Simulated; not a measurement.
# The cost of calculations on AlSi52

The system is a supercell of composition AlSi52 with a charge of +1 per cell. A run at the HSE06 level (53 atoms, 1×1×1 shifted k mesh) needed 7.4 s, on one NVIDIA H100 GPU and 4 threads of an AMD EPYC 7R13 (Zen 3), building on an earlier run.

Cell: 53 atoms, edges of 11.603 Å, angles of 60°, 20.84 Å³ per atom. Single points with forces, run with an electronic-structure code. Settings: no spin polarisation. Each run used one NVIDIA H100 GPU and 4 threads of an AMD EPYC 7R13 (Zen 3).
- PBE (plane waves to 420 eV with PAW (an earlier set); 2×2×2 shifted mesh; started from an earlier run; also populations and analysis of states): 3.6 s; gap 0.14 eV, largest force 0.021 eV/Å
- r²SCAN (plane waves to 500 eV with PAW (an earlier set); 2×2×2 shifted mesh): 2.4 s; gap 0.20 eV, largest force 0.112 eV/Å
- HSE06 (plane waves to 420 eV with PAW (an earlier set); 1×1×1 shifted mesh; started from an earlier run; also populations and analysis of states): 7.4 s; largest force 0.481 eV/Å

No ratio to PBE is drawn for r²SCAN or HSE06, since the runs differ in settings. At one k point in this cell, the results of HSE06 may be off.

Times are wall-clock times, each measured once on a host shared with other jobs, which makes it rough. Other jobs may have used the GPU too. The program was a development build of December 2026, and later builds may differ in speed. Gaps lie between the cell's highest filled and lowest empty level on the k mesh. The results hold for the settings shown, and need not be converged.
